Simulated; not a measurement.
# Timings for Pt36H2: PBE, r²SCAN and more

The system is a slab of composition Pt36H2. A run at the r²SCAN level (38 atoms, 4×4×1 k mesh) took 13 s, on one NVIDIA H100 GPU and 4 threads of an AMD EPYC 7R13 (Zen 3). Every run below took under a minute.

Cell: 38 atoms, edges of 8.316, 8.316 and 23.290 Å, angles of 90°, 90° and 60°. Single points with forces, computed with an electronic-structure code. Settings: a 4×4×1 k mesh; no spin polarisation. Each run used one NVIDIA H100 GPU and 4 threads of an AMD EPYC 7R13 (Zen 3).
- PBE (plane waves to 420 eV with PAW): 10 s; no gap, largest force 0.605 eV/Å
- RPBE (plane waves to 420 eV with PAW): 9.2 s; no gap, largest force 0.791 eV/Å
- r²SCAN (plane waves to 500 eV with PAW): 13 s; no gap, largest force 0.397 eV/Å

No ratio to PBE is drawn for r²SCAN, since the runs differ in settings.

Each time is the wall time of a single run on a host shared with other jobs, which makes it rough. Other jobs may have used the GPU too. The program was a development build of December 2026, and later builds may differ in speed. Results belong to these settings; their convergence is not shown here.
